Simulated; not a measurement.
# The cost of calculations on Si3H2F

Si3H2F (SMILES F[SiH]1[Si]=[SiH]1) has 6 atoms, and is taken here as neutral and with spin multiplicity 2. A run at the CCSD(T)/def2-SVP level (78 basis functions) took 18 s, on 1 thread of an Arm Neoverse V2. Every run below took under a minute.

Neighbour distances: Si–Si 2.16 to 2.31 Å, Si–F 1.63 Å, Si–H 1.49 to 1.50 Å. Single points, run with an electronic-structure code. Settings: unrestricted. Hardware for each run: 1 thread of an Arm Neoverse V2.
- PBE0 (def2-TZVPD, 187 functions; also forces): 26 s; energy −969.10511 hartree, dipole 1.71 D
- MP2 (def2-TZVPP, 185 functions; 16 frozen orbitals): 36 s; energy −967.99902 hartree, correlation energy −0.57326 hartree
- CCSD(T) (def2-SVP, 78 functions; 16 frozen orbitals): 18 s; energy −967.49105 hartree, correlation energy −0.50497 hartree

No ratio to PBE0/def2-TZVPD is drawn for MP2/def2-TZVPP or CCSD(T)/def2-SVP, since the runs differ in settings. ⟨S²⟩ of the unrestricted determinant reaches 0.93, against 0.75 for a pure spin state.

Another geometry was used too. Neighbour distances: Si–Si 2.29 to 2.54 Å, Si–F 1.65 Å, Si–H 1.47 to 1.53 Å. Single point, computed with an electronic-structure code. Settings: def2-SVP (78 functions); unrestricted; no search from other starts. r²SCAN-D4 took 7.8 s on 1 thread of an Arm Neoverse V2. Result: energy −968.98032 hartree.

The CCSD(T)/def2-SVP run was launched with `dft run input.yaml --threads 1 --pin off --max-ram 2610MiB --events-out events.jsonl --progress --plain --runs-dir runs`.

Times are wall-clock times, each measured once on a shared host, where other jobs can slow it. The times of the program are those of a development build of December 2026. Unless noted, its times include a search for a lower state from other starts. The results hold for the settings shown, and need not be converged.
